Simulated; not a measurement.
# The cost of calculations on BPH3Cl3

BPH3Cl3 has 8 atoms, and is taken here as neutral and with spin multiplicity 1. A geometry optimisation at the PBE0-D4/6-31G* level (97 basis functions) finished in 56 s, on 2 threads of an Arm Neoverse V2.

Neighbour distances at the start: B–Cl 1.75 Å, B–P 1.92 Å, Cl–H 1.33 Å, P–H 1.41 to 1.42 Å. No bond of normal length joins BPH2Cl2 and HCl, which come within 2.62 Å. Geometry optimisation, computed with an electronic-structure code. Settings: 6-31G* (97 functions). PBE0-D4 took 56 s on 2 threads of an Arm Neoverse V2. Result: energy −1748.00272 hartree, dipole 3.18 D.

Neighbour distances at the start: B–Cl 1.77 Å, B–P 1.92 Å, Cl–H 1.34 Å, P–H 1.43 Å. No bond of normal length joins BPH2Cl2 and HCl, which come within 2.62 Å. Geometry optimisation, run with an electronic-structure code. Settings: def2-SVP (101 functions). revPBE took 11 s on 2 threads of an Intel Xeon 6975P-C (Granite Rapids). Result: energy −1747.80496 hartree, dipole 2.70 D.

The PBE0-D4/6-31G* run was launched with `dft run input.yaml --threads 2 --pin off --max-ram 3072MiB --backend cpu --events-out ev --progress --plain --runs-dir out`.

Each time is the wall time of a single run on a shared host, where other jobs can slow it. The program was a development build of December 2026, and later builds may differ in speed. Unless noted, its times include a search for a lower state from other starts. Results belong to these settings; their convergence is not shown here.
